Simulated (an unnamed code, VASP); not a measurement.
# Timings for Al6: PBE and r²SCAN

The system is a slab of composition Al6. A relaxation of the atoms at the r²SCAN level (6 atoms, 12×12×1 k mesh) finished in 8.7 min in VASP, with 1 MPI rank on an Intel Xeon 6975P-C (Granite Rapids).

Starting cell: 6 atoms, edges of 2.823, 2.823 and 26.524 Å, angles of 90°, 90° and 120°. Relaxation of the atoms, run with VASP 6.6.1. Settings: plane waves to 520 eV with PAW (Al); a 12×12×1 k mesh; no spin polarisation. r²SCAN took 8.7 min with 1 MPI rank on an Intel Xeon 6975P-C (Granite Rapids). Result: no gap.

The time of r²SCAN includes a first step with PBE, which took 20 s. A busy host probably lengthened the run of r²SCAN.

Another structure of this composition, at the start: 6 atoms, edges of 2.858, 2.858 and 26.667 Å, angles of 90°, 90° and 120°. Relaxation of the atoms, run with the unnamed code. Further output: fields on a grid. Settings: plane waves to 420 eV with PAW; a 12×12×1 k mesh; no spin polarisation; PBE. Result: no gap.

Each step of the r²SCAN run was launched with `mpirun -np 1 vasp_std > vasp.out`.

Each time is the wall time of a single run on a host shared with other jobs, which makes it rough. The unnamed code was a development build of December 2026. Results belong to these settings; their convergence is not shown here.
